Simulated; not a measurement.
# The cost of calculations on TlSn

The system is a periodic cell of composition TlSn. A run at the r²SCAN level (4 atoms, 6×6×10 k mesh) finished in 31 s, on 1 thread of an Intel Xeon at 2.7 GHz. Every run below took under five minutes.

Cell: 4 atoms, edges of 6.146, 6.146 and 3.386 Å, angles of 90°, 90° and 112.4°, 29.56 Å³ per atom. Single points with forces and stress, computed with an electronic-structure code. Settings: a 6×6×10 k mesh; no spin polarisation. Each one ran with 1 thread of an Intel Xeon at 2.7 GHz.

| Method | Basis | Gap (eV) | Pressure (GPa) | Wall time | Notes |
| --- | --- | --- | --- | --- | --- |
| PBE | PAW, 420 eV | none | 0.0 | 61 s | also bands on a path, DOS, Bader charges, populations and fields on a grid |
| r²SCAN | PAW, 500 eV | none | −1.0 | 31 s |  |

No cost ratio is given, since the runs differ in settings.

The r²SCAN run was launched with `dft run input.yaml --threads 1 --pin off --max-ram 2560MiB --backend cpu --events-out ev --progress --plain --runs-dir out`.

Times are wall-clock times, each measured once on a shared host, where other jobs can slow it. The program was a development build of December 2026, and later builds may differ in speed. The results hold for the settings shown, and need not be converged.
